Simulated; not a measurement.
# C6H6O3 at 2 levels of theory: results, times and hardware

C6H6O3 (SMILES Oc1ccc(O)c(O)c1) has 15 atoms, and is taken here as neutral and with spin multiplicity 3, which need not be its ground state. A run at the B3LYP-D3(BJ)-ATM/def2-SVP level (156 basis functions) took 89 s, on 2 threads of an AMD EPYC 7R13 (Zen 3).

Neighbour distances: C–O 1.35 to 1.37 Å, C–C 1.38 to 1.40 Å, O–H 0.96 Å, C–H 1.08 to 1.09 Å. Single point, computed with an electronic-structure code. Settings: def2-SVP (156 functions); restricted open-shell. B3LYP-D3(BJ)-ATM took 89 s on 2 threads of an AMD EPYC 7R13 (Zen 3). Result: energy −457.45645 hartree.

Another geometry was used too. Neighbour distances: C–O 1.36 to 1.38 Å, C–C 1.38 to 1.40 Å, O–H 0.96 to 0.97 Å, C–H 1.08 Å. Single point, computed with an electronic-structure code. Settings: def2-SVP (156 functions); unrestricted; no search from other starts. r²SCAN-D4 took 5.4 s on 4 threads of an Arm Neoverse V1. Result: energy −457.19033 hartree.

The B3LYP-D3(BJ)-ATM run was launched with `dft run in.yaml --threads 2 --pin off --events-out ev --progress --plain --max-ram 32768MiB --backend cpu`.

Times are wall-clock times, each measured once on a host shared with other jobs, which makes it rough. The program was a development build of December 2026, and later builds may differ in speed. Unless noted, its times include a search for a lower state from other starts. Results belong to these settings; their convergence is not shown here.
